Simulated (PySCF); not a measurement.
# C5H9NS: results and run times by method

C5H9NS (SMILES C=C(C=NC)SC) has 16 atoms, and is taken here as neutral and with spin multiplicity 1. A TDDFT calculation at the PBE0/def2-SVPD level (219 basis functions) needed 67 s in PySCF, on 1 thread of an AMD EPYC. Every run below took under five minutes.

Neighbour distances: C–S 1.78 to 1.82 Å, C–N 1.26 to 1.43 Å, C–C 1.33 to 1.47 Å, C–H 1.08 to 1.10 Å. TDDFT calculations with polarisability, run with PySCF 2.14.0 (with in-house routines). Settings: density fitting.
- PBE0 (def2-SVPD, 219 functions; 6 singlets and 2 triplets): 67 s on 1 thread of an AMD EPYC; lowest singlet excitation 4.20 eV, HOMO–LUMO gap 5.38 eV
- mPW1PW91 (6-31++G**, 184 functions; 6 singlets and 2 triplets; continuum solvent, chloroform): 13 s on 1 thread of an AMD EPYC 9R45 (Zen 5); lowest singlet excitation 4.27 eV, HOMO–LUMO gap 5.40 eV

No ratio is drawn from the two times, since the runs differ in hardware and settings.

Times are wall-clock times, each measured once on a shared host, where other jobs can slow it. The results hold for the settings shown, and need not be converged.
